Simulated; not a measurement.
# How long does RPA@PBE take for C9H14F6NSb?

C9H14F6NSb (SMILES CCCC[n+]1ccccc1.[F][Sb-]([F])([F])([F])([F])[F]) has 31 atoms, and is taken here as neutral and with spin multiplicity 1. A run at the RPA@PBE/def2-TZVP level (630 basis functions) took 15 s, on one NVIDIA H100 GPU and 2 threads of an AMD EPYC 7R13 (Zen 3), building on an earlier run. Every run below took under a minute.

Neighbour distances: Sb–F 1.93 to 1.99 Å, C–N 1.36 to 1.49 Å, C–C 1.39 to 1.53 Å, C–H 1.10 to 1.11 Å. No bond of normal length joins C9H14N and SbF6, which come within 1.89 Å. Single points, computed with an electronic-structure code. Settings: def2-TZVP (630 functions); no search from other starts; core potential; started from an earlier run. Hardware for each run: one NVIDIA H100 GPU and 2 threads of an AMD EPYC 7R13 (Zen 3).

| Method | Energy (hartree) | Correlation energy (hartree) | HOMO–LUMO gap (eV) | Dipole (D) | Wall time | Notes |
| --- | --- | --- | --- | --- | --- | --- |
| BLYP-D4 | −1245.81371 | – | 4.01 | – | 5.5 s | density fitting |
| PBE-D4 | −1244.95586 | – | 3.91 | – | 4.5 s | density fitting |
| r²SCAN-D4 | −1245.65336 | – | 4.43 | 14.80 | 6.5 s | density fitting; also forces |
| HSE06-D4 | −1244.93504 | – | 5.40 | – | 7.5 s | density fitting |
| PBE0-D4 | −1244.98637 | – | 6.18 | 14.91 | 6.5 s | density fitting; also forces |
| PBE-QIDH | −1244.61619 | – | – | – | 7.5 s | 20 frozen orbitals; density fitting |
| MP2 | −1243.37307 | −3.54414 | – | – | 11 s | 20 frozen orbitals |
| RPA@PBE | −1245.02298 | −5.41778 | – | – | 15 s | 20 frozen orbitals |

No ratio to PBE-D4 is drawn for the higher levels, because of different settings or a start from an earlier run.

The RPA@PBE run was launched with `dft run in.yaml --threads 2 --pin off --events-out ev --progress --plain --max-ram 32768MiB --backend cuda --devices 0, --max-vram 18GiB`.

Each time is the wall time of a single run on a host shared with other jobs, which makes it rough. Other jobs may have used the GPU too. The program was a development build of December 2026, and later builds may differ in speed. Results belong to these settings; their convergence is not shown here.
